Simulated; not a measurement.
# Timings for BeZnSnH2S: HF and r²SCAN

BeZnSnH2S has 6 atoms, and is taken here as neutral and with spin multiplicity 1. A run at the r²SCAN-D4/def2-SVP level (94 basis functions) needed 6.6 s, on 1 thread of an Intel Xeon at 2.5 GHz (Skylake/Cascade Lake). Every run below took under a minute.

Neighbour distances include: Zn–Sn 2.68 Å, Sn–S 2.26 Å, Be–Sn 2.64 Å, Be–Zn 2.54 Å. Single points, computed with an electronic-structure code. Each one ran with 1 thread of an Intel Xeon at 2.5 GHz (Skylake/Cascade Lake).

| Method | Basis | Energy (hartree) | Wall time | Notes |
| --- | --- | --- | --- | --- |
| r²SCAN-D4 | def2-SVP (94 functions) | −2407.49259 | 6.6 s | no search from other starts; core potential |
| HF | STO-3G (61 functions) | −8129.34800 | 19 s |  |

No ratio is drawn from the two times, since the runs differ in settings.

The r²SCAN-D4/def2-SVP run was launched with `dft run input.yaml --threads 1 --pin off --max-ram 2610MiB --events-out events.jsonl --progress --plain --runs-dir runs`.

Each time is the wall time of a single run on a host shared with other jobs, which makes it rough. The program was a development build of December 2026, and later builds may differ in speed. Unless noted, its times include a search for a lower state from other starts. The results hold for the settings shown, and need not be converged.
